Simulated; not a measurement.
What PBE and RPA@PBE cost for Ag3F3

Ag3F3 has 6 atoms, and is taken here with a charge of −1 and with spin multiplicity 2. A run at the RPA@PBE/def2-TZVPD level (240 basis functions) needed 10 s, on 4 threads of an Intel Xeon 6975P-C (Granite Rapids), building on an earlier run.

Neighbour distances: Ag–Ag 2.82 Å, Ag–F 2.25 to 2.26 Å. Single points, computed with an electronic-structure code. Settings: def2-TZVPD (240 functions); unrestricted; no search from other starts; core potential; started from an earlier run. Each run used 4 threads of an Intel Xeon 6975P-C (Granite Rapids).

Method     Energy (hartree)  Correlation energy (hartree)  Wall time  Notes
PBE-D4     −740.58067        –                             3.3 s      also forces
r²SCAN-D4  −740.84279        –                             5.5 s
B3LYP-D4   −740.97614        –                             6.0 s
PBE0-D4    −740.49492        –                             7.0 s
ωB97M-V    −740.52985        –                             15 s
MP2        −739.16599        −2.26909                      6.5 s      3 frozen orbitals
RPA@PBE    −739.86565        −3.12438                      10 s       3 frozen orbitals

No ratio to PBE-D4 is drawn for the higher levels, since the runs differ in settings. The highest filled level lies above zero in at least one run, where the extra charge is then held only by the finite basis.

The RPA@PBE run was launched with:
    dft run in.yaml --threads 4 --pin off --events-out ev --progress --plain --max-ram 4787MiB

Times are wall-clock times, each measured once on a host shared with other jobs, which makes it rough. The times of the program are those of a development build of December 2026. The results hold for the settings shown, and need not be converged.
